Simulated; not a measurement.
# The cost of calculations on Si2H3O

Si2H3O has 6 atoms, and is taken here with a charge of +1 and with spin multiplicity 1. A run at the CCSD(T)/def2-TZVPP level (157 basis functions) needed 10 s, on 2 threads of an Arm Neoverse V2. Every run below took under a minute.

Neighbour distances: Si–Si 2.40 Å, Si–O 1.59 Å, Si–H 1.49 to 1.54 Å, O–H 0.96 Å. Single points, run with an electronic-structure code. Settings: def2-TZVPP (157 functions). Hardware for each run: 2 threads of an Arm Neoverse V2.

| Method | Energy (hartree) | Correlation energy (hartree) | HOMO–LUMO gap (eV) | Wall time | Notes |
| --- | --- | --- | --- | --- | --- |
| PBE-D4 | −655.37378 | – | – | 1.1 s |  |
| r²SCAN-D4 | −655.65044 | – | – | 2.1 s |  |
| B3LYP-D4 | −655.79864 | – | – | 1.6 s |  |
| PBE0-D4 | −655.42289 | – | 4.04 | 1.4 s |  |
| ωB97M-V | −655.68581 | – | – | 4.9 s |  |
| CCSD(T) | −654.72486 | −0.48339 | – | 10 s | 11 frozen orbitals |

On like hardware and at like settings, r²SCAN-D4 took about 1.9 times as long as PBE-D4, ωB97M-V about 4.2 times and CCSD(T) about 8.7 times.

The CCSD(T) run was launched with `dft run in.yaml --threads 2 --pin off --events-out ev --progress --plain --max-ram 4352MiB`.

Times are wall-clock times, each measured once on a host shared with other jobs, which makes it rough. The times of the program are those of a development build of December 2026. Unless noted, its times include a search for a lower state from other starts. Results belong to these settings; their convergence is not shown here.
